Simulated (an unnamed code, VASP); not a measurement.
# Ga15GeP16 at 4 levels of theory: results, times and hardware

The system is a supercell of composition Ga15GeP16 with a charge of −1 per cell. A run at the PBE0 level (32 atoms, 1×1×1 shifted k mesh) took 12 min in VASP, with 1 MPI rank on an Intel Xeon (Emerald Rapids).

Cell: 32 atoms, edges of 9.442 Å, angles of 109.5°, 20.25 Å³ per atom. Single points with forces, run with the unnamed code. Settings: a 1×1×1 shifted k mesh; no spin polarisation. Each one ran with 8 threads of an Intel Xeon 6975P-C (Granite Rapids).

| Method | Basis | Gap (eV) | Largest force (eV/Å) |
| --- | --- | --- | --- |
| LDA | PAW (an earlier set), 420 eV | 0.70 | 0.025 |
| PBE | PAW (an earlier set), 550 eV | 0.75 | 0.006 |
| r²SCAN | PAW (an earlier set), 500 eV | 0.88 | 0.109 |

No ratio to PBE is drawn for r²SCAN, since the runs differ in settings.

Cell: 32 atoms, edges of 9.442 Å, angles of 109.5°, 20.25 Å³ per atom. Its atoms' positions may differ from those above. Single points with forces and stress, run with VASP 6.6.1. Settings: plane waves to 410 eV with PAW (Ga_d, Ge_d, P); a 1×1×1 shifted k mesh; no spin polarisation; symmetry off. Each run used 1 MPI rank on an Intel Xeon (Emerald Rapids).

| Method | Largest force (eV/Å) | Wall time | Notes |
| --- | --- | --- | --- |
| PBE | 0.869 | 2.6 min | also fields on a grid |
| PBE0 | 1.010 | 12 min | PRECFOCK = Fast |

No ratio is drawn from the two times, since the runs differ in settings. The forces show that the atoms are well away from equilibrium. The time of PBE0 includes a first step with PBE, which took 2.4 min.

Each step of the PBE0 run was launched with `mpirun -np 1 vasp_std > vasp.out`.

Times are wall-clock times, each measured once on a shared host, where other jobs can slow it. Gaps lie between the cell's highest filled and lowest empty level on the k mesh. The 1×1×1 mesh is coarse, and a denser one would cost more. The results hold for the settings shown, and need not be converged.
